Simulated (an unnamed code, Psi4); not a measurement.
# Be2H4O2: results and run times by method

Be2H4O2 has 8 atoms, and is taken here with a charge of +1 and with spin multiplicity 2. A run at the CCSD(T)/def2-TZVPP level (156 basis functions) needed 65 s in the unnamed code, on 4 threads of an Arm Neoverse V2, building on an earlier run.

Neighbour distances: Be–O 1.58 Å, Be–Be 2.24 Å, O–H 0.95 Å, Be–H 1.35 Å. Single points, computed with the unnamed code. Settings: unrestricted. Hardware for each run: 4 threads of an Arm Neoverse V2.

| Method | Basis | Energy (hartree) | Correlation energy (hartree) | Wall time | Notes |
| --- | --- | --- | --- | --- | --- |
| PBE-D4 | def2-TZVP (124 functions) | −181.98952 | – | 1.0 s | no search from other starts; started from an earlier run |
| r²SCAN-D4 | def2-TZVP (124 functions) | −182.12407 | – | 2.2 s | no search from other starts; started from an earlier run |
| PBE0-D4 | def2-TZVP (124 functions) | −181.99078 | – | 1.3 s |  |
| CCSD(T) | def2-TZVPP (156 functions) | −181.87519 | −0.66808 | 65 s | 2 frozen orbitals; no search from other starts; started from an earlier run |

No ratio to PBE-D4/def2-TZVP is drawn for r²SCAN-D4/def2-TZVP, PBE0-D4/def2-TZVP or CCSD(T)/def2-TZVPP, because of different settings or a start from an earlier run. The T1 diagnostic reaches 0.062, so coupled cluster is less dependable here than usual.

Another geometry was used too. Neighbour distances: Be–O 1.58 Å, Be–Be 2.20 Å, O–H 0.95 Å, Be–H 1.29 Å. Single points, computed with Psi4 1.11. Settings: 6-311+G** (112 functions); unrestricted.

| Method | Energy (hartree) | Correlation energy (hartree) | Notes |
| --- | --- | --- | --- |
| SVWN5 | −180.68946 | – |  |
| TPSS | −182.23365 | – |  |
| HF | −181.16525 | – | also forces |
| MP2 | −181.70548 | −0.54023 | 2 frozen orbitals |

No ratio to SVWN5 is drawn for TPSS or MP2, since the runs differ in hardware or settings.

The CCSD(T)/def2-TZVPP run was launched with `dft run in.yaml --threads 4 --pin off --events-out ev --progress --plain --max-ram 3916MiB`.

Each time is the wall time of a single run on a host shared with other jobs, which makes it rough. The unnamed code was a development build of December 2026, and later builds may differ in speed. Unless noted, its times include a search for a lower state from other starts. Results belong to these settings; their convergence is not shown here.
